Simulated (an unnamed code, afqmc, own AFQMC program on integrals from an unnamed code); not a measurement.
# How long does CCSD(T) take for TiCl?

TiCl has 2 atoms, and is taken here as neutral and with spin multiplicity 8, which need not be its ground state. A run at the CCSD(T)/def2-QZVPP level (163 basis functions) finished in 3.7 min in the unnamed code, on one NVIDIA H100 GPU and 2 threads of an AMD EPYC 7R13 (Zen 3).

No bond of normal length joins Ti and Cl, which come within 3.28 Å. Single points, run with the unnamed code.

| Method | Basis | Energy (hartree) | Correlation energy (hartree) | Wall time | Hardware | Notes |
| --- | --- | --- | --- | --- | --- | --- |
| PBE | def2-SVP (49 functions) | −1308.37219 | – | 67 s | 1 thread, Arm Neoverse V1 | unrestricted |
| r²SCAN | def2-SVP (49 functions) | −1308.73327 | – | 3.5 min | 1 thread, Arm Neoverse V1 | unrestricted |
| HF | def2-SVP (49 functions) | −1307.17987 | – | 22 s | 1 thread, Arm Neoverse V1 | unrestricted |
| B3LYP | def2-SVP (49 functions) | −1308.81702 | – | 77 s | 1 thread, Arm Neoverse V1 | unrestricted |
| BHLYP | def2-SVP (49 functions) | −1308.77458 | – | 97 s | 1 thread, Arm Neoverse V1 | unrestricted |
| PBE0 | def2-SVP (49 functions) | −1308.44516 | – | 2.4 min | 1 thread, Arm Neoverse V1 | unrestricted |
| PBE-QIDH | def2-SVP (49 functions) | −1308.12487 | – | 3.8 min | 1 thread, Arm Neoverse V1 | 14 frozen orbitals; unrestricted |
| RPA@PBE | def2-SVP (49 functions) | −1307.43871 | −0.28254 | 2.9 min | 1 thread, Arm Neoverse V1 | 14 frozen orbitals; unrestricted |
| SC-NEVPT2(7,9) | def2-SVP (49 functions) | −1307.29496 | – | 59 s | 1 thread, Arm Neoverse V1 | frozen core; restricted open-shell |
| CCSD(T) | def2-SVP (49 functions) | −1307.32344 | −0.14358 | 2.8 min | 1 thread, Arm Neoverse V1 | 14 frozen orbitals; unrestricted |
| CCSD(T) | def2-QZVPP (163 functions) | −1307.79609 | −0.23281 | 3.7 min | 1 × NVIDIA H100 + 2 threads, AMD EPYC 7R13 (Zen 3) | 14 frozen orbitals; unrestricted |
| CCSDT(Q) | def2-SVP (49 functions) | −1307.32443 | −0.14456 | 2.8 min | 1 thread, Arm Neoverse V1 | 14 frozen orbitals; unrestricted |

No ratio to PBE/def2-SVP is drawn for the higher levels, because of different hardware or settings or searches for a lower state. Some correlated runs don't start from the lowest Hartree–Fock determinant. CCSDT(Q)/def2-SVP lies 0.99 millihartree below CCSD(T)/def2-SVP. The T1 diagnostic reaches 0.053, so coupled cluster is less dependable here than usual.

The geometry is the same as above. Single point, run with afqmc (an in-house AFQMC program). Settings: def2-SVP (49 functions); unrestricted; 11 correlated electrons; integrals made beforehand. AFQMC/CISD (phaseless, with the CISD trial state; statistical error 0.11 millihartree) result: energy −1307.32342 hartree.

The CCSD(T)/def2-QZVPP run was launched with `dft run in.yaml --threads 2 --pin off --events-out ev --progress --plain --max-ram 24576MiB --backend cuda --devices 0, --max-vram 18GiB`.

Times are wall-clock times, each measured once on a shared host, where other jobs can slow it. Other jobs may have used the GPU too. The times of the unnamed code are those of a development build of December 2026. Unless noted, its times include a search for a lower state from other starts. Results belong to these settings; their convergence is not shown here.
